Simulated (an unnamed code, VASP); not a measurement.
The cost of calculations on KSrI3

The system is a crystal of composition KSrI3. A relaxation of cell and atoms at the r²SCAN+rVV10 level (10 atoms, 6×6×4 k mesh) needed 1.9 min in the unnamed code, on 4 threads of an Arm Neoverse V2.

Starting cell: 10 atoms, space group P6_3/mmc, edges of 8.355, 8.355 and 7.932 Å, angles of 90°, 90° and 120°, 47.95 Å³ per atom. Relaxation of cell and atoms, run with the unnamed code. Settings: plane waves to 500 eV with PAW; a 6×6×4 k mesh; no spin polarisation. r²SCAN+rVV10 took 1.9 min on 4 threads of an Arm Neoverse V2. Result: relaxed volume 48.49 Å³/atom, gap 3.50 eV.

The cell is the same as at the start above. Single point with forces, stress and fields on a grid, computed with VASP 6.6.1. Settings: plane waves to 500 eV with PAW (I, K_sv, Sr_sv); a 6×6×6 k mesh; no spin polarisation; PBEsol. Result: gap 2.92 eV, pressure 0.0 GPa, largest force 0.016 eV/Å.

The r²SCAN+rVV10 run was launched with:
    dft run input.yaml --threads 4 --pin off --max-ram 4608MiB --backend cpu --events-out ev --progress --plain --runs-dir out

Times are wall-clock times, each measured once on a shared host, where other jobs can slow it. The times of the unnamed code are those of a development build of December 2026. Gaps are read on the k mesh, which can miss the band edges. Results belong to these settings; their convergence is not shown here.
